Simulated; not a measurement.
# What LC-ωPBE and B97 cost for CH9N3OSi

CH9N3OSi (SMILES CO[Si](N)(N)N) has 15 atoms, and is taken here as neutral and with spin multiplicity 3, which need not be its ground state. A run at the B97/x2c-TZVPPall level (323 basis functions) needed 39 s, on 4 threads of an Arm Neoverse V2. Every run below took under a minute.

Neighbour distances include: Si–O 1.65 Å, Si–N 1.70 to 1.72 Å, C–O 1.40 Å, N–H 1.01 Å. Single points, run with an electronic-structure code. Settings: unrestricted. Each one ran with 4 threads of an Arm Neoverse V2.

| Method | Basis | Energy (hartree) | Dipole (D) | Wall time | Notes |
| --- | --- | --- | --- | --- | --- |
| B97 | x2c-TZVPPall (323 functions) | −573.17737 | – | 39 s | scalar-relativistic |
| LC-ωPBE | 6-31++G** (166 functions) | −572.16212 | 7.05 | 7.5 s | also forces |

No cost ratio is given, since the runs differ in settings.

The B97/x2c-TZVPPall run was launched with `dft run in.yaml --threads 4 --pin off --events-out ev --progress --plain --max-ram 11315MiB`.

Each time is the wall time of a single run on a host shared with other jobs, which makes it rough. The times of the program are those of a development build of December 2026. Unless noted, its times include a search for a lower state from other starts. Results belong to these settings; their convergence is not shown here.
